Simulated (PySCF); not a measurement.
# Timings for C5H7BFO: B97-2 and PBE0

C5H7BFO (SMILES [BH3-]c1occ(F)c1C) has 15 atoms, and is taken here with a charge of −1 and with spin multiplicity 1. A TDDFT calculation at the PBE0/def2-SVPD level (222 basis functions) needed 41 s in PySCF, on 1 thread of an Arm Neoverse V1. Every run below took under a minute.

Neighbour distances include: C–F 1.37 Å, C–O 1.35 to 1.36 Å, C–C 1.36 to 1.49 Å, B–C 1.62 Å. TDDFT calculations with polarisability, run with PySCF 2.14.0 (with in-house routines). Settings: density fitting. Each one ran with 1 thread of an Arm Neoverse V1.

| Method | Basis | Lowest singlet excitation (eV) | HOMO–LUMO gap (eV) | Wall time | Notes |
| --- | --- | --- | --- | --- | --- |
| B97-2 | 6-311+G(2d,p) (258 functions) | 3.88 | 4.63 | 35 s | 3 singlets and 5 triplets; Tamm–Dancoff |
| PBE0 | def2-SVPD (222 functions) | 4.47 | 5.45 | 41 s | 6 singlets and 2 triplets; also fields on a grid |

No ratio is drawn from the two times, since the runs differ in settings.

Times are wall-clock times, each measured once on a shared host, where other jobs can slow it. The results hold for the settings shown, and need not be converged.
